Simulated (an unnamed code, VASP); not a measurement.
# TiSi3 at 2 levels of theory: results, times and hardware

The system is a crystal of composition TiSi3. A relaxation of cell and atoms at the r²SCAN level (4 atoms, 12×12×12 k mesh) took 58 s in the unnamed code, on 1 thread of an Intel Xeon at 2.5 GHz (Skylake/Cascade Lake).

Starting cell: 4 atoms, space group Fm-3m, edges of 4.379 Å, angles of 60°, 14.84 Å³ per atom. Relaxation of cell and atoms, computed with the unnamed code. Further output: fields on a grid. Settings: plane waves to 500 eV with PAW; a 12×12×12 k mesh; no spin polarisation. r²SCAN took 58 s on 1 thread of an Intel Xeon at 2.5 GHz (Skylake/Cascade Lake). Result: relaxed volume 14.78 Å³/atom, no gap.

Starting cell: 4 atoms, space group Fm-3m, edges of 4.573 Å, angles of 60°, 16.91 Å³ per atom. Relaxation of cell and atoms, computed with VASP 6.6.1. Settings: plane waves to 500 eV with PAW (Si, Ti_sv); a 6×6×6 k mesh; no spin polarisation; PBE. Result: relaxed volume 15.08 Å³/atom, no gap.

The r²SCAN run was launched with `dft run input.yaml --threads 1 --pin off --max-ram 2560MiB --backend cpu --events-out ev --progress --plain --runs-dir out`.

Each time is the wall time of a single run on a shared host, where other jobs can slow it. The times of the unnamed code are those of a development build of December 2026. The results hold for the settings shown, and need not be converged.
